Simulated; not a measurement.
# CH5AlBeSn: results and run times by method

CH5AlBeSn has 9 atoms, and is taken here as neutral and with spin multiplicity 1. A run at the r²SCAN-D4/def2-SVP level (92 basis functions) finished in 5.4 s, on 1 thread of an Intel Xeon at 2.5 GHz (Skylake/Cascade Lake). Every run below took under ten seconds.

Neighbour distances include: Al–Sn 2.54 Å, Al–C 2.02 Å, Be–Al 2.70 Å, Be–C 1.71 Å. Single points, computed with an electronic-structure code. Each one ran with 1 thread of an Intel Xeon at 2.5 GHz (Skylake/Cascade Lake).

| Method | Basis | Energy (hartree) | Wall time | Notes |
| --- | --- | --- | --- | --- |
| r²SCAN-D4 | def2-SVP (92 functions) | −512.42903 | 5.4 s | no search from other starts; core potential |
| HF | STO-3G (51 functions) | −6256.97974 | 1.8 s |  |

No ratio is drawn from the two times, since the runs differ in settings.

The r²SCAN-D4/def2-SVP run was launched with `dft run input.yaml --threads 1 --pin off --max-ram 2610MiB --events-out events.jsonl --progress --plain --runs-dir runs`.

Each time is the wall time of a single run on a host shared with other jobs, which makes it rough. The program was a development build of December 2026, and later builds may differ in speed. Unless noted, its times include a search for a lower state from other starts. The results hold for the settings shown, and need not be converged.
